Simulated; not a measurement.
# What BLYP and CCSD(T) cost for CH5FGeSSi

CH5FGeSSi has 10 atoms, and is taken here as neutral and with spin multiplicity 1. A run at the CCSD(T)/def2-TZVPP level (264 basis functions) took 5.4 min, on 4 threads of an Arm Neoverse V1. Every run below took under ten minutes.

Neighbour distances include: Ge–S 2.22 Å, Ge–Si 2.77 Å, Ge–F 1.74 Å, Ge–C 1.95 Å. Single points, computed with an electronic-structure code. Each run used 4 threads of an Arm Neoverse V1.

| Method | Basis | Energy (hartree) | Correlation energy (hartree) | HOMO–LUMO gap (eV) | Dipole (D) | Wall time | Notes |
| --- | --- | --- | --- | --- | --- | --- | --- |
| BLYP-D4 | def2-TZVPP (264 functions) | −2905.85893 | – | 5.13 | – | 3.1 s |  |
| revPBE-D4 | def2-TZVPP (264 functions) | −2905.51023 | – | 5.25 | – | 3.0 s |  |
| B97M-V | def2-TZVPP (264 functions) | −2905.23335 | – | 5.80 | – | 14 s |  |
| r²SCAN-D4 | def2-TZVPP (264 functions) | −2905.70456 | – | 5.78 | 2.76 | 8.5 s | also forces |
| HSE06-D4 | def2-TZVPP (264 functions) | −2905.15022 | – | 6.42 | – | 5.5 s |  |
| PBE0-D4 | def2-TZVPP (264 functions) | −2905.17058 | – | 7.19 | – | 5.5 s |  |
| r²SCAN0-D4 | def2-TZVPP (264 functions) | −2905.66190 | – | 7.57 | – | 9.0 s |  |
| B2PLYP | def2-TZVPP (264 functions) | −2905.11979 | – | – | – | 9.0 s | 21 frozen orbitals |
| MP2 | def2-QZVPP (493 functions) | −2903.58954 | −1.28861 | – | – | 42 s | 21 frozen orbitals |
| RPA@PBE | def2-TZVPP (264 functions) | −2903.70846 | −1.55955 | – | – | 7.5 s | 21 frozen orbitals |
| CCSD(T) | def2-TZVPP (264 functions) | −2903.27496 | −1.04258 | – | – | 5.4 min | 21 frozen orbitals |

On like hardware and at like settings, B2PLYP/def2-TZVPP took about 2.9 times as long as BLYP-D4/def2-TZVPP, RPA@PBE/def2-TZVPP about 2.5 times and CCSD(T)/def2-TZVPP about 110 times. No ratio to BLYP-D4/def2-TZVPP is drawn for r²SCAN-D4/def2-TZVPP or MP2/def2-QZVPP, since the runs differ in settings.

Neighbour distances at the start include: Ge–S 2.25 Å, Ge–Si 2.80 Å, Ge–F 1.76 Å, Ge–C 1.97 Å. Geometry optimisations, computed with an electronic-structure code.

| Method | Basis | Energy (hartree) | Dipole (D) | Wall time | Hardware |
| --- | --- | --- | --- | --- | --- |
| r²SCAN-D4 | def2-SVP (121 functions) | −2905.03126 | 2.95 | 2.0 min | 1 thread, AMD EPYC 7R43 (Zen 3) |
| PBE0-D4 | def2-TZVP (214 functions) | −2905.16923 | 2.81 | 55 s | 4 threads, Arm Neoverse V1 |

No cost ratio is given, since the runs differ in hardware and settings.

The r²SCAN-D4/def2-SVP run was launched with `dft run input.yaml --threads 1 --pin off --max-ram 2560MiB --backend cpu --events-out ev --progress --plain --runs-dir out`.

Times are wall-clock times, each measured once on a host shared with other jobs, which makes it rough. The program was a development build of December 2026, and later builds may differ in speed. Unless noted, its times include a search for a lower state from other starts. Results belong to these settings; their convergence is not shown here.
